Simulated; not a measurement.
# The cost of calculations on Sr3Mg

The system is a crystal of composition Sr3Mg. A run at the r²SCAN level (4 atoms, 8×6×6 k mesh) needed 3.1 min, on 1 thread of an Arm Neoverse N1. Every run below took under ten minutes.

Cell: 4 atoms, space group Pmm2, edges of 4.219, 6.362 and 6.815 Å, angles of 90°, 45.72 Å³ per atom. Single points with forces and stress, computed with an electronic-structure code. Settings: no spin polarisation.

| Method | Basis | k mesh | Gap (eV) | Pressure (GPa) | Largest force (eV/Å) | Wall time | Hardware | Notes |
| --- | --- | --- | --- | --- | --- | --- | --- | --- |
| PBE | PAW, 420 eV | 10×6×6 | none | 0.0 | 0.041 | 8.9 min | 1 thread, Arm Neoverse V1 | also analysis of states |
| r²SCAN | PAW, 500 eV | 8×6×6 | none | 0.1 | 0.078 | 3.1 min | 1 thread, Arm Neoverse N1 | also Bader charges and fields on a grid |

No ratio is drawn from the two times, since the runs differ in hardware and settings.

The r²SCAN run was launched with `dft run input.yaml --threads 1 --pin off --max-ram 2560MiB --backend cpu --events-out ev --progress --plain --runs-dir out`.

Times are wall-clock times, each measured once on a shared host, where other jobs can slow it. The times of the program are those of a development build of December 2026. The results hold for the settings shown, and need not be converged.
